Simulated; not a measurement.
# NiN2H6Cl2 at 3 levels of theory: results, times and hardware

NiN2H6Cl2 has 11 atoms, and is taken here with a charge of +1 and with spin multiplicity 2. A run at the PBE0-D4/def2-TZVP level (217 basis functions) took 27 s, on 4 threads of an Intel Xeon Platinum 8259CL (Cascade Lake). Every run below took under a minute.

Neighbour distances: Ni–Cl 2.19 Å, Ni–N 1.90 Å, N–H 1.03 Å. Single points, run with an electronic-structure code. Settings: def2-TZVP (217 functions); unrestricted; no search from other starts. Each one ran with 4 threads of an Intel Xeon Platinum 8259CL (Cascade Lake).
- PBE-D4 (started from an earlier run): 5.5 s; energy −2541.07890 hartree
- r²SCAN-D4 (started from an earlier run): 13 s; energy −2541.68270 hartree
- PBE0-D4: 27 s; energy −2541.12163 hartree

No ratio to PBE-D4 is drawn for r²SCAN-D4 or PBE0-D4, because of different settings or a start from an earlier run.

The PBE0-D4 run was launched with `dft run in.yaml --threads 4 --pin off --events-out ev --progress --plain --max-ram 8704MiB`.

Times are wall-clock times, each measured once on a shared host, where other jobs can slow it. The program was a development build of December 2026, and later builds may differ in speed. The results hold for the settings shown, and need not be converged.
